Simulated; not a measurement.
# The cost of calculations on CH6S2SeSi

CH6S2SeSi (SMILES C[Se][SiH](S)S) has 11 atoms, and is taken here as neutral and with spin multiplicity 1. A run at the CCSD(T)/def2-SVP level (130 basis functions) finished in 21 s, on 2 threads of an Arm Neoverse V2.

Neighbour distances include: Si–Se 2.27 Å, C–Se 1.97 Å, Si–S 2.15 to 2.16 Å, S–H 1.35 Å. Single points, run with an electronic-structure code. Each one ran with 2 threads of an Arm Neoverse V2.

| Method | Basis | Energy (hartree) | Correlation energy (hartree) | HOMO–LUMO gap (eV) | Dipole (D) | Wall time | Notes |
| --- | --- | --- | --- | --- | --- | --- | --- |
| PBE0 | def2-SVPD (187 functions) | −3527.85733 | – | 6.05 | 1.35 | 9.0 s | also forces |
| MP2 | def2-TZVPP (289 functions) | −3526.27256 | −0.93023 | – | – | 10 s | 25 frozen orbitals |
| CCSD(T) | def2-SVP (130 functions) | −3525.43993 | −0.82353 | – | – | 21 s | 25 frozen orbitals |

No ratio to PBE0/def2-SVPD is drawn for MP2/def2-TZVPP or CCSD(T)/def2-SVP, since the runs differ in settings.

Another geometry was used too. Neighbour distances include: Si–Se 2.27 Å, C–Se 1.96 Å, Si–S 2.15 to 2.17 Å, S–H 1.32 Å. Single point, computed with an electronic-structure code. Settings: def2-SVP (130 functions); no search from other starts. r²SCAN-D4 took 2.9 s on 2 threads of an Arm Neoverse V2. Result: energy −3528.46338 hartree.

The CCSD(T)/def2-SVP run was launched with `dft run input.yaml --threads 2 --pin off --max-ram 4350MiB --events-out events.jsonl --progress --plain --runs-dir runs`.

Each time is the wall time of a single run on a shared host, where other jobs can slow it. The program was a development build of December 2026, and later builds may differ in speed. Unless noted, its times include a search for a lower state from other starts. The results hold for the settings shown, and need not be converged.
